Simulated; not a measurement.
How long does CCSDT(Q) take for GeAsH3?

GeAsH3 has 5 atoms, and is taken here as neutral and with spin multiplicity 3, which need not be its ground state. A run at the CCSDT(Q)/cc-pVTZ level (128 basis functions) needed 28 s, on one NVIDIA H100 GPU and 2 threads of an AMD EPYC 7R13 (Zen 3). Every run below took under a minute.

Neighbour distances: Ge–As 2.41 Å, As–H 1.52 Å, Ge–H 1.56 Å. Single points, computed with an electronic-structure code.

Method    Basis                    Energy (hartree)  Correlation energy (hartree)  Wall time  Hardware                                            Notes
PBE       cc-pVTZ (128 functions)  −4314.03762       –                             1.7 s      1 × NVIDIA H100 + 2 threads, AMD EPYC 7R13 (Zen 3)  unrestricted
r²SCAN    cc-pVTZ (128 functions)  −4314.67655       –                             3.1 s      1 × NVIDIA H100 + 2 threads, AMD EPYC 7R13 (Zen 3)  unrestricted
HF        cc-pVTZ (128 functions)  −4311.34943       –                             4.0 s      1 thread, AMD EPYC 7R13 (Zen 3)                     unrestricted
B3LYP     cc-pVTZ (128 functions)  −4314.78633       –                             3.0 s      1 × NVIDIA H100 + 2 threads, AMD EPYC 7R13 (Zen 3)  unrestricted
PBE0      cc-pVTZ (128 functions)  −4314.15889       –                             2.0 s      1 × NVIDIA H100 + 2 threads, AMD EPYC 7R13 (Zen 3)  unrestricted
ωB97M-V   cc-pVTZ (128 functions)  −4314.43885       –                             7.0 s      1 × NVIDIA H100 + 2 threads, AMD EPYC 7R13 (Zen 3)  unrestricted
B2PLYP    cc-pVTZ (128 functions)  −4313.86115       –                             4.3 s      1 × NVIDIA H100 + 2 threads, AMD EPYC 7R13 (Zen 3)  28 frozen orbitals; unrestricted
MP2       cc-pVDZ (69 functions)   −4311.37808       −0.17828                      3.7 s      1 thread, Arm Neoverse V1                           28 frozen orbitals; restricted open-shell; density fitting; also forces
RPA@PBE   cc-pVTZ (128 functions)  −4311.75436       −0.45409                      4.5 s      1 × NVIDIA H100 + 2 threads, AMD EPYC 7R13 (Zen 3)  28 frozen orbitals; unrestricted
CCSD(T)   cc-pVTZ (128 functions)  −4311.61897       −0.26954                      2.1 s      1 × NVIDIA H100 + 2 threads, AMD EPYC 7R13 (Zen 3)  28 frozen orbitals; unrestricted
CCSDT(Q)  cc-pVTZ (128 functions)  −4311.62095       −0.27152                      28 s       1 × NVIDIA H100 + 2 threads, AMD EPYC 7R13 (Zen 3)  28 frozen orbitals; unrestricted

No ratio to PBE/cc-pVTZ is drawn for the higher levels, because of different hardware or settings or searches for a lower state. CCSDT(Q)/cc-pVTZ lies 1.98 millihartree below CCSD(T)/cc-pVTZ.

Another geometry was used too. Neighbour distances: Ge–As 2.44 Å, As–H 1.52 Å, Ge–H 1.59 Å. Single points, computed with an electronic-structure code. Each run used 1 thread of an Arm Neoverse V2.

Method          Basis                   Energy (hartree)  Wall time  Notes
PBE             cc-pVDZ (69 functions)  −4313.87847       3.1 s      unrestricted
SC-NEVPT2(6,4)  6-31G (64 functions)    −4310.62382       11 s       frozen core; restricted open-shell; also forces

No ratio is drawn from the two times, since the runs differ in settings.

The CCSDT(Q)/cc-pVTZ run was launched with:
    dft run in.yaml --threads 2 --pin off --events-out ev --progress --plain --max-ram 15360MiB --backend cuda --devices 0, --max-vram 18GiB

Times are wall-clock times, each measured once on a shared host, where other jobs can slow it. Other jobs may have used the GPU too. The program was a development build of December 2026, and later builds may differ in speed. Unless noted, its times include a search for a lower state from other starts. The results hold for the settings shown, and need not be converged.
